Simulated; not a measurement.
# The cost of calculations on C2H8MgN2

C2H8MgN2 has 13 atoms, and is taken here as neutral and with spin multiplicity 3, which need not be its ground state. A run at the r²SCAN-D4/def2-SVP level (114 basis functions) took 2.9 s, on 2 threads of an Intel Xeon Platinum 8488C (Sapphire Rapids). Every run below took under ten seconds.

Neighbour distances include: Mg–N 1.95 Å, Mg–C 2.13 Å, C–N 1.40 Å, C–C 1.48 Å. Single points, computed with an electronic-structure code. Settings: unrestricted. Hardware for each run: 2 threads of an Intel Xeon Platinum 8488C (Sapphire Rapids).

| Method | Basis | Energy (hartree) | Wall time | Notes |
| --- | --- | --- | --- | --- |
| r²SCAN-D4 | def2-SVP (114 functions) | −390.13762 | 2.9 s | no search from other starts |
| HF | STO-3G (37 functions) | −383.93255 | 0.32 s |  |

No cost ratio is given, since the runs differ in settings.

The r²SCAN-D4/def2-SVP run was launched with `dft run input.yaml --threads 2 --pin off --max-ram 5220MiB --events-out events.jsonl --progress --plain --runs-dir runs`.

Times are wall-clock times, each measured once on a shared host, where other jobs can slow it. The times of the program are those of a development build of December 2026. Unless noted, its times include a search for a lower state from other starts. The results hold for the settings shown, and need not be converged.
